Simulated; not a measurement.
# What PBE and r²SCAN cost for Ru16F

The system is a slab of composition Ru16F. A run at the r²SCAN level (17 atoms, 6×6×1 k mesh) took 43 s, on 4 threads of an Intel Xeon 6975P-C (Granite Rapids). Every run below took under a minute.

Cell: 17 atoms, edges of 5.400, 5.400 and 22.915 Å, angles of 90°, 90° and 60°. Single points with forces, run with an electronic-structure code. Settings: a 6×6×1 k mesh; no spin polarisation.
- PBE (plane waves to 420 eV with PAW): 5.3 s on one NVIDIA H100 GPU and 2 threads of an AMD EPYC 7R13 (Zen 3); no gap, largest force 0.718 eV/Å
- PBEsol (plane waves to 420 eV with PAW): 6.5 s on one NVIDIA H100 GPU and 2 threads of an AMD EPYC 7R13 (Zen 3); no gap, largest force 0.903 eV/Å
- r²SCAN (plane waves to 500 eV with PAW): 43 s on 4 threads of an Intel Xeon 6975P-C (Granite Rapids); no gap, largest force 0.785 eV/Å
- r²SCAN (plane waves to 500 eV with PAW): 7.2 s on one NVIDIA H100 GPU and 2 threads of an AMD EPYC 7R13 (Zen 3); no gap, largest force 0.785 eV/Å

No ratio to PBE is drawn for r²SCAN (CPU) or r²SCAN (GPU), since the runs differ in hardware or settings. The forces show that the atoms are well away from equilibrium.

The r²SCAN (CPU) run was launched with `dft run input.yaml --threads 4 --pin off --max-ram 8192MiB --backend cpu --events-out ev --progress --plain --runs-dir out`.

Each time is the wall time of a single run on a shared host, where other jobs can slow it. Other jobs may have used the GPU too. The times of the program are those of a development build of December 2026. Results belong to these settings; their convergence is not shown here.
